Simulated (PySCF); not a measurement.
# C6H11NOSi: results and run times by method

C6H11NOSi (SMILES CC(C)c1nc([SiH3])co1) has 20 atoms, and is taken here as neutral and with spin multiplicity 1. A run at the B3LYP/def2-SVP level (185 basis functions) took 15 s in PySCF, on 1 thread of an Arm Neoverse V2.

Neighbour distances include: Si–C 1.87 Å, C–O 1.35 Å, C–N 1.29 to 1.38 Å, C–C 1.36 to 1.53 Å. NMR calculation, run with PySCF 2.14.0 (with in-house routines). Settings: pcSseg-1 (215 functions); density fitting; continuum solvent, acetone. B97-2 took 36 s on 1 thread of an Arm Neoverse V2. Result: mean C shielding 96.2 ppm, mean H shielding 28.83 ppm, HOMO–LUMO gap 6.67 eV.

The geometry is the same as above. Single point, run with PySCF 2.14.0 (with in-house routines). Settings: def2-SVP (185 functions); density fitting; continuum solvent, acetone. B3LYP took 15 s on 1 thread of an Arm Neoverse V2. Result: energy −654.38354 hartree, HOMO–LUMO gap 6.57 eV, dipole 2.07 D.

Each time is the wall time of a single run on a host shared with other jobs, which makes it rough. Results belong to these settings; their convergence is not shown here.
